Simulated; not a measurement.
# The cost of calculations on CBF2

CBF2 has 4 atoms, and is taken here with a charge of +1 and with spin multiplicity 3, which need not be its ground state. A run at the CCSD(T)/def2-TZVPP level (124 basis functions) took 31 s, on 1 thread of an Intel Xeon 6975P-C (Granite Rapids).

Neighbour distances: C–F 1.24 Å, B–F 1.25 Å, B–C 1.42 Å. Single points, computed with an electronic-structure code. Settings: unrestricted. Each one ran with 1 thread of an Intel Xeon 6975P-C (Granite Rapids).

| Method | Basis | Energy (hartree) | Correlation energy (hartree) | Wall time | Notes |
| --- | --- | --- | --- | --- | --- |
| PBE0 | def2-TZVPD (154 functions) | −262.04947 | – | 4.5 s | also forces |
| CCSD(T) | def2-TZVPP (124 functions) | −261.86093 | −0.69805 | 31 s | 4 frozen orbitals |

No ratio is drawn from the two times, since the runs differ in settings.

The CCSD(T)/def2-TZVPP run was launched with `dft run input.yaml --threads 1 --pin off --max-ram 2610MiB --events-out events.jsonl --progress --plain --runs-dir runs`.

Each time is the wall time of a single run on a shared host, where other jobs can slow it. The times of the program are those of a development build of December 2026. Unless noted, its times include a search for a lower state from other starts. The results hold for the settings shown, and need not be converged.
